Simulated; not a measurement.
Timings for C5H5BrF2: HF and r²SCAN

C5H5BrF2 (SMILES FC(F)CC#CCBr) has 13 atoms, and is taken here as neutral and with spin multiplicity 1. A run at the r²SCAN-D4/def2-SVP level (155 basis functions) needed 1.7 s, on 4 threads of an Arm Neoverse V2. Every run below took under ten seconds.

Neighbour distances: C–Br 1.98 Å, C–F 1.35 Å, C–C 1.20 to 1.53 Å, C–H 1.09 to 1.10 Å. Single points, computed with an electronic-structure code. Each one ran with 4 threads of an Arm Neoverse V2.

Method     Basis                     Energy (hartree)  Wall time  Notes
r²SCAN-D4  def2-SVP (155 functions)  −2966.49979       1.7 s      no search from other starts
HF         STO-3G (58 functions)     −2930.60476       0.20 s

No ratio is drawn from the two times, since the runs differ in settings.

The r²SCAN-D4/def2-SVP run was launched with:
    dft run input.yaml --threads 4 --pin off --max-ram 7830MiB --events-out events.jsonl --progress --plain --runs-dir runs

Times are wall-clock times, each measured once on a shared host, where other jobs can slow it. The program was a development build of December 2026, and later builds may differ in speed. Unless noted, its times include a search for a lower state from other starts. The results hold for the settings shown, and need not be converged.
